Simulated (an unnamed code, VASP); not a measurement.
# What PBEsol and HSE06 cost for Ga3Al5As8

The system is a periodic cell of composition Ga3Al5As8.

Cell: 64 atoms, space group P1, edges of 11.356 Å, angles of 90°, 22.88 Å³ per atom. Single points with forces, populations and analysis of states, computed with the unnamed code. Settings: a 1×1×1 k mesh; no spin polarisation. Hardware for each run: one NVIDIA GB300 GPU and 8 threads of an Arm Neoverse V2.

| Method | Basis | Gap (eV) | Largest force (eV/Å) |
| --- | --- | --- | --- |
| r²SCAN | PAW, 500 eV | 1.76 | 0.036 |
| HSE06 | PAW, 420 eV | 2.08 | 0.060 |

The cell is the same as above. Single points with forces and stress, computed with VASP 6.6.1. Settings: no spin polarisation.

| Method | Basis | k mesh | Gap (eV) | Pressure (GPa) | Largest force (eV/Å) | Wall time | Hardware | Notes |
| --- | --- | --- | --- | --- | --- | --- | --- | --- |
| PBEsol | PAW (Al, As, Ga_d), 500 eV | 1×1×1 shifted | 2.14 | 0.3 | 0.015 | 12 min | 1 MPI rank, Intel Xeon | also fields on a grid |
| HSE06 | PAW (Al, As, Ga_d), 400 eV | 1×1×1 | 2.10 | 0.1 | 0.067 | 9.2 min | 1 × NVIDIA H100 + 4 MPI ranks, AMD EPYC 7R13 (Zen 3) | PRECFOCK = Fast |

No cost ratio is given, since the runs differ in hardware and settings. The time of HSE06 includes a first step with PBE, which took 2.3 min. A busy host probably lengthened the run of HSE06.

Each step of the HSE06 (VASP) run was launched with `mpirun -np 4 vasp_gam > vasp.out`.

Each time is the wall time of a single run on a host shared with other jobs, which makes it rough. Other jobs may have used the GPU too. The unnamed code was a development build of December 2026. Gaps are read on the k mesh, which can miss the band edges. Results belong to these settings; their convergence is not shown here.
